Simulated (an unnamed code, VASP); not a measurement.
# Na3SbAs2 at 2 levels of theory: results, times and hardware

The system is a crystal of composition Na3SbAs2. A relaxation of cell and atoms at the r²SCAN+rVV10 level (6 atoms, 6×6×6 k mesh) took 56 s in the unnamed code, on 2 threads of an AMD EPYC 7R13 (Zen 3).

Starting cell: 6 atoms, space group Immm, edges of 5.888 Å, angles of 122.5°, 116.3° and 91.2°, 24.18 Å³ per atom. Relaxation of cell and atoms, run with the unnamed code. Settings: plane waves to 500 eV with PAW; a 6×6×6 k mesh; no spin polarisation. r²SCAN+rVV10 took 56 s on 2 threads of an AMD EPYC 7R13 (Zen 3). Result: relaxed volume 24.15 Å³/atom, no gap.

The cell is the same as at the start above. Single point with forces, stress and fields on a grid, computed with VASP 6.6.1. Settings: plane waves to 500 eV with PAW (As, Na_pv, Sb); a 6×6×6 k mesh; no spin polarisation; PBEsol with 1 MPI rank on an Intel Xeon. Result: no gap, pressure 0.1 GPa, largest force 0.022 eV/Å.

The r²SCAN+rVV10 run was launched with `dft run input.yaml --threads 2 --pin off --max-ram 20275MiB --backend cpu --events-out ev --progress --plain --runs-dir out`.

Times are wall-clock times, each measured once on a shared host, where other jobs can slow it. The unnamed code was a development build of December 2026, and later builds may differ in speed. Results belong to these settings; their convergence is not shown here.
